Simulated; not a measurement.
# Timings for Si2H4Cl: PBE, CCSD(T) and more

Si2H4Cl has 7 atoms, and is taken here as neutral and with spin multiplicity 2. A run at the CCSD(T)/def2-SVP level (74 basis functions) took 6.0 s, on 1 thread of an Arm Neoverse V2. Every run below took under a minute.

Neighbour distances: Si–Cl 2.09 Å, Si–Si 2.34 Å, Si–H 1.49 to 1.50 Å. Single points, computed with an electronic-structure code. Settings: def2-SVP (74 functions); unrestricted. Hardware for each run: 1 thread of an Arm Neoverse V2.

| Method | Energy (hartree) | Correlation energy (hartree) | Wall time | Notes |
| --- | --- | --- | --- | --- |
| PBE | −1040.75370 | – | 2.3 s |  |
| r²SCAN | −1041.17145 | – | 6.9 s |  |
| HF | −1039.36947 | – | 0.93 s |  |
| B3LYP | −1041.30726 | – | 3.6 s |  |
| ωB97M-V | −1041.16984 | – | 16 s |  |
| MP2 | −1039.68311 | −0.31365 | 0.94 s | 15 frozen orbitals |
| CCSD(T) | −1039.74327 | −0.37380 | 6.0 s | 15 frozen orbitals |

No ratio to PBE is drawn for the higher levels, because of different settings or searches for a lower state. MP2 gives 84 % of the correlation energy of CCSD(T).

The CCSD(T) run was launched with `dft run in.yaml --threads 1 --pin off --max-ram 3480MiB --events-out events.jsonl --progress --plain --runs-dir runs`.

Each time is the wall time of a single run on a shared host, where other jobs can slow it. The program was a development build of December 2026, and later builds may differ in speed. Unless noted, its times include a search for a lower state from other starts. Results belong to these settings; their convergence is not shown here.
